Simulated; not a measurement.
# Timings for Be3ZnO4: PBE, HSE06 and more

The system is a crystal of composition Be3ZnO4. A run at the HSE06 level (8 atoms, 6×6×6 k mesh) finished in 7.6 min, on 4 threads of an Intel Xeon at 2.5 GHz (Skylake/Cascade Lake). Every run below took under ten minutes.

Cell: 8 atoms, space group I-42m, edges of 4.842 Å, angles of 130.9°, 130.9° and 71.9°, 7.92 Å³ per atom. Single points with forces, stress and bands on a path, run with an electronic-structure code. Settings: no spin polarisation. Each run used 4 threads of an Intel Xeon at 2.5 GHz (Skylake/Cascade Lake).

| Method | Basis | k mesh | Gap (eV) | Pressure (GPa) | Largest force (eV/Å) | Wall time | Notes |
| --- | --- | --- | --- | --- | --- | --- | --- |
| PBE | PAW, 420 eV | 10×10×10 | 4.51 | 5.5 | 0.166 | 13 s |  |
| r²SCAN | PAW, 500 eV | 10×10×10 | 5.16 | 0.0 | 0.001 | 25 s |  |
| HSE06 | PAW, 420 eV | 6×6×6 | 6.37 | −0.4 | 0.046 | 7.6 min | also fields on a grid |
| PBE0 | PAW, 420 eV | 6×6×6 | 7.11 | −0.4 | 0.039 | 8.9 min |  |

No ratio to PBE is drawn for r²SCAN, HSE06 or PBE0, since the runs differ in settings.

Starting cell: 8 atoms, space group I-42m, edges of 4.888 Å, angles of 131°, 131° and 71.9°, 8.14 Å³ per atom. Relaxation of cell and atoms, computed with an electronic-structure code. Settings: plane waves to 500 eV with PAW; an 8×8×8 k mesh; no spin polarisation. r²SCAN took 53 s on 4 threads of an Intel Xeon at 2.5 GHz (Skylake/Cascade Lake). Result: relaxed volume 7.92 Å³/atom, gap 5.16 eV.

The HSE06 run was launched with `dft run input.yaml --threads 4 --pin off --max-ram 5529MiB --backend cpu --events-out ev --progress --plain --runs-dir out`.

Each time is the wall time of a single run on a host shared with other jobs, which makes it rough. The times of the program are those of a development build of December 2026. Gaps are read on the k mesh, which can miss the band edges. Results belong to these settings; their convergence is not shown here.
